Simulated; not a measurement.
# The cost of calculations on Mg4GeSi

The system is a periodic cell of composition Mg4GeSi. A run at the HSE06 level (96 atoms, 1×1×1 shifted k mesh) needed 50 s, on one NVIDIA GB200 GPU and 8 threads of an Arm Neoverse V2. Every run below took under a minute.

Cell: 96 atoms, space group P1, edges of 12.688 Å, angles of 90°, 21.28 Å³ per atom. Single point with forces, populations and analysis of states, run with an electronic-structure code. Settings: plane waves to 420 eV with PAW; a 1×1×1 shifted k mesh; no spin polarisation; symmetry off. HSE06 took 50 s on one NVIDIA GB200 GPU and 8 threads of an Arm Neoverse V2. Result: gap 1.08 eV, largest force 0.018 eV/Å.

Starting cell: 96 atoms, space group P1, edges of 12.688 Å, angles of 90°, 21.28 Å³ per atom. Its atoms' positions may differ from those above. Relaxation of the atoms and part of the cell, run with an electronic-structure code. Further output: populations. Settings: plane waves to 420 eV with PAW; a 1×1×1 shifted k mesh; no spin polarisation; symmetry off. PBEsol took 5.8 s on one NVIDIA GB200 GPU and 8 threads of an Arm Neoverse V2. Result: relaxed volume 21.28 Å³/atom, gap 0.57 eV.

The HSE06 run was launched with `dft run in.yaml --threads 8 --pin off --max-ram 118750MiB --runs-dir r --events-out ev --progress --plain --backend cuda --devices 0, --max-vram 170GiB`.

Each time is the wall time of a single run on a host shared with other jobs, which makes it rough. Other jobs may have used the GPU too. The program was a development build of December 2026, and later builds may differ in speed. Gaps are read on the k mesh, which can miss the band edges. The results hold for the settings shown, and need not be converged.
